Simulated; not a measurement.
# Timings for CdSi2N2H8: r²SCAN and PBE0

CdSi2N2H8 has 13 atoms, and is taken here as neutral and with spin multiplicity 3, which need not be its ground state. A run at the PBE0/def2-SVPD level (186 basis functions) finished in 49 s, on 2 threads of an Arm Neoverse V2. Every run below took under a minute.

Neighbour distances: Cd–N 2.00 to 2.02 Å, Si–N 1.74 Å, Si–H 1.50 Å, N–H 1.02 Å. Single point, run with an electronic-structure code. Settings: def2-SVPD (186 functions); unrestricted; core potential. PBE0 took 49 s on 2 threads of an Arm Neoverse V2. Result: energy −860.25447 hartree.

Another geometry was used too. Neighbour distances: Cd–N 2.00 to 2.03 Å, Si–N 1.74 Å, Si–H 1.50 Å, N–H 1.02 Å. Single point, computed with an electronic-structure code. Settings: def2-SVP (135 functions); unrestricted; no search from other starts; core potential. r²SCAN-D4 took 9.9 s on 2 threads of an Arm Neoverse V2. Result: energy −860.58283 hartree.

The PBE0/def2-SVPD run was launched with `dft run input.yaml --threads 2 --pin off --max-ram 6090MiB --events-out events.jsonl --progress --plain --runs-dir runs`.

Each time is the wall time of a single run on a shared host, where other jobs can slow it. The program was a development build of December 2026, and later builds may differ in speed. Unless noted, its times include a search for a lower state from other starts. Results belong to these settings; their convergence is not shown here.
